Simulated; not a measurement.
# How long does CCSD(T) take for CH3BN?

CH3BN has 6 atoms, and is taken here with a charge of −1 and with spin multiplicity 1. A run at the CCSD(T)/def2-TZVPPD level (162 basis functions) needed 17 s, on 2 threads of an Arm Neoverse V2. Every run below took under a minute.

Neighbour distances: C–N 1.25 Å, B–N 1.36 Å, C–H 1.13 Å, B–H 1.22 Å. Single points, run with an electronic-structure code. Settings: def2-TZVPPD (162 functions). Each run used 2 threads of an Arm Neoverse V2.
- PBE-D4: 1.1 s; energy −119.37388 hartree
- r²SCAN-D4: 2.0 s; energy −119.45355 hartree
- B3LYP-D4: 1.5 s; energy −119.54672 hartree
- PBE0-D4: 1.2 s; energy −119.37519 hartree, HOMO–LUMO gap 3.27 eV
- ωB97M-V: 4.9 s; energy −119.47173 hartree
- CCSD(T) (3 frozen orbitals): 17 s; energy −119.26037 hartree, correlation energy −0.53216 hartree

On like hardware and at like settings, r²SCAN-D4 took about 1.9 times as long as PBE-D4, ωB97M-V about 4.5 times and CCSD(T) about 15 times. The highest filled level lies above zero in at least one run, where the extra charge is then held only by the finite basis.

The CCSD(T) run was launched with `dft run in.yaml --threads 2 --pin off --events-out ev --progress --plain --max-ram 4352MiB`.

Times are wall-clock times, each measured once on a shared host, where other jobs can slow it. The program was a development build of December 2026, and later builds may differ in speed. Unless noted, its times include a search for a lower state from other starts. Results belong to these settings; their convergence is not shown here.
